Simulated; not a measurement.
# The cost of calculations on BGeNH5

BGeNH5 (SMILES [BH2][GeH+][NH2]) has 8 atoms, and is taken here with a charge of +1 and with spin multiplicity 1. A run at the CCSD(T)/def2-TZVPP level (180 basis functions) finished in 92 s, on 2 threads of an Arm Neoverse N1. Every run below took under five minutes.

Neighbour distances include: Ge–N 1.74 Å, B–Ge 2.07 Å, Ge–H 1.53 Å, N–H 1.01 Å. Single points, run with an electronic-structure code. Settings: def2-TZVPP (180 functions). Each one ran with 2 threads of an Arm Neoverse N1.

| Method | Energy (hartree) | Correlation energy (hartree) | HOMO–LUMO gap (eV) | Wall time | Notes |
| --- | --- | --- | --- | --- | --- |
| PBE-D4 | −2158.91373 | – | – | 3.3 s |  |
| r²SCAN-D4 | −2159.28105 | – | – | 6.5 s |  |
| B3LYP-D4 | −2159.40674 | – | – | 4.8 s |  |
| PBE0-D4 | −2158.97928 | – | 6.18 | 4.6 s |  |
| ωB97M-V | −2159.18136 | – | – | 15 s |  |
| CCSD(T) | −2157.76749 | −0.58999 | – | 92 s | 11 frozen orbitals |

With matching settings and hardware, r²SCAN-D4 took about 2.0 times as long as PBE-D4, ωB97M-V about 4.6 times and CCSD(T) about 28 times.

The CCSD(T) run was launched with `dft run in.yaml --threads 2 --pin off --events-out ev --progress --plain --max-ram 4352MiB`.

Times are wall-clock times, each measured once on a host shared with other jobs, which makes it rough. The program was a development build of December 2026, and later builds may differ in speed. Unless noted, its times include a search for a lower state from other starts. Results belong to these settings; their convergence is not shown here.
